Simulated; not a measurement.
# What PBE and r²SCAN cost for Sr2MgZn2Sn2P4O16

The system is a periodic cell of composition Sr2MgZn2Sn2P4O16. A run at the r²SCAN level (27 atoms, 6×5×4 k mesh) finished in 16 min, on 2 threads of an Intel Xeon at 2.5 GHz (Skylake/Cascade Lake).

Cell: 27 atoms, space group P1, edges of 5.757, 8.216 and 9.379 Å, angles of 69.5°, 78.9° and 86.3°, 15.11 Å³ per atom. Single points with forces, stress, populations and field gradients, computed with an electronic-structure code. Settings: a 6×5×4 k mesh; no spin polarisation. Hardware for each run: 2 threads of an Intel Xeon at 2.5 GHz (Skylake/Cascade Lake).
- PBE (plane waves to 420 eV with PAW): 7.9 min; gap 2.03 eV, pressure 0.2 GPa, largest force 0.118 eV/Å
- r²SCAN (plane waves to 500 eV with PAW; also fields on a grid): 16 min; gap 2.23 eV, pressure −4.2 GPa, largest force 0.598 eV/Å

No cost ratio is given, since the runs differ in settings.

The r²SCAN run was launched with `dft run input.yaml --threads 2 --pin off --max-ram 5120MiB --backend cpu --events-out ev --progress --plain --runs-dir out`.

Times are wall-clock times, each measured once on a shared host, where other jobs can slow it. The program was a development build of December 2026, and later builds may differ in speed. Gaps are read on the k mesh, which can miss the band edges. Results belong to these settings; their convergence is not shown here.
